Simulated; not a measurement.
# How long does CCSD(T) take for ZnGeNH4?

ZnGeNH4 (SMILES [NH3+][Zn][GeH]) has 7 atoms, and is taken here with a charge of +1 and with spin multiplicity 1. A run at the CCSD(T)/def2-TZVP level (151 basis functions) finished in 77 s, on 2 threads of an Arm Neoverse V1. Every run below took under five minutes.

Neighbour distances: Zn–Ge 2.54 Å, Zn–N 2.10 Å, Ge–H 1.60 Å, N–H 1.03 Å. Single points, run with an electronic-structure code. Each run used 2 threads of an Arm Neoverse V1.

| Method | Basis | Energy (hartree) | Correlation energy (hartree) | HOMO–LUMO gap (eV) | Wall time | Notes |
| --- | --- | --- | --- | --- | --- | --- |
| PBE0 | def2-TZVPD (178 functions) | −3912.76143 | – | 3.51 | 6.6 s | also forces |
| CCSD(T) | def2-TZVP (151 functions) | −3910.82250 | −1.06887 | – | 77 s | 15 frozen orbitals |

No cost ratio is given, since the runs differ in settings.

Another geometry was used too. Neighbour distances: Zn–Ge 2.52 Å, Zn–N 2.32 Å, Ge–H 1.60 Å, N–H 1.02 Å. Single point, computed with an electronic-structure code. Settings: def2-SVP (97 functions); no search from other starts. r²SCAN-D4 took 2.0 s on 2 threads of an Arm Neoverse V1. Result: energy −3912.68211 hartree.

The CCSD(T)/def2-TZVP run was launched with `dft run input.yaml --threads 2 --pin off --max-ram 4350MiB --events-out events.jsonl --progress --plain --runs-dir runs`.

Each time is the wall time of a single run on a shared host, where other jobs can slow it. The program was a development build of December 2026, and later builds may differ in speed. Unless noted, its times include a search for a lower state from other starts. Results belong to these settings; their convergence is not shown here.
